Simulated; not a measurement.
# Timings for Sb2As: PBE, CCSD(T) and more

Sb2As has 3 atoms, and is taken here with a charge of +1 and with spin multiplicity 1. A run at the CCSD(T)/def2-TZVPP level (148 basis functions) finished in 4.1 min, on 4 threads of an Intel Xeon at 2.5 GHz, building on an earlier run. Every run below took under five minutes.

Neighbour distances: Sb–As 2.41 Å. Single points, computed with an electronic-structure code. Settings: no search from other starts; core potential; started from an earlier run. Each one ran with 4 threads of an Intel Xeon at 2.5 GHz.

| Method | Basis | Energy (hartree) | Correlation energy (hartree) | HOMO–LUMO gap (eV) | Wall time | Notes |
| --- | --- | --- | --- | --- | --- | --- |
| PBE-D4 | def2-TZVP (148 functions) | −2715.77993 | – | – | 4.3 s | also forces |
| B97M-V | def2-TZVP (148 functions) | −2715.67822 | – | – | 11 s |  |
| r²SCAN-D4 | def2-TZVP (148 functions) | −2716.27998 | – | – | 7.0 s |  |
| PBE0-D4 | def2-TZVP (148 functions) | −2715.84435 | – | 1.11 | 11 s |  |
| r²SCAN0-D4 | def2-TZVP (148 functions) | −2716.19329 | – | 1.22 | 11 s |  |
| CCSD(T) | def2-TZVPP (148 functions) | −2713.36898 | −0.91820 | – | 4.1 min | 17 frozen orbitals |

No ratio to PBE-D4/def2-TZVP is drawn for the higher levels, since the runs differ in settings.

The CCSD(T)/def2-TZVPP run was launched with `dft run in.yaml --threads 4 --pin off --events-out ev --progress --plain --max-ram 3916MiB`.

Each time is the wall time of a single run on a host shared with other jobs, which makes it rough. The times of the program are those of a development build of December 2026. Results belong to these settings; their convergence is not shown here.
